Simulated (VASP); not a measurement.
# Sr8Zr3Ti5O24: results and run times by method

The system is a periodic cell of composition Sr8Zr3Ti5O24. A run at the HSE06 level (40 atoms, 1×1×1 k mesh) finished in 14 min in VASP, with 1 MPI rank on an Intel Xeon.

Cell: 40 atoms, space group P1, edges of 7.944 Å, angles of 90°, 12.53 Å³ per atom. Single points with forces and stress, run with VASP 6.6.1. Settings: plane waves to 520 eV with PAW (O, Sr_sv, Ti_sv, Zr_sv); no spin polarisation.
- PBEsol (1×1×1 shifted mesh; symmetry off; also fields on a grid): 16 min with 1 MPI rank on an Intel Xeon Platinum 8375C (Ice Lake); gap 2.94 eV, pressure 0.7 GPa, largest force 0.115 eV/Å
- HSE06 (1×1×1 mesh; PRECFOCK = Fast): 14 min with 1 MPI rank on an Intel Xeon; gap 3.87 eV, pressure 2.4 GPa, largest force 1.860 eV/Å

No ratio is drawn from the two times, since the runs differ in hardware and settings. The time of HSE06 includes a first step with PBE, which took 2.8 min.

Each step of the HSE06 run was launched with `mpirun -np 1 vasp_gam > vasp.out`.

Each time is the wall time of a single run on a shared host, where other jobs can slow it. Gaps are read on the k mesh, which can miss the band edges. The 1×1×1 mesh is coarse, and a denser one would cost more. The results hold for the settings shown, and need not be converged.
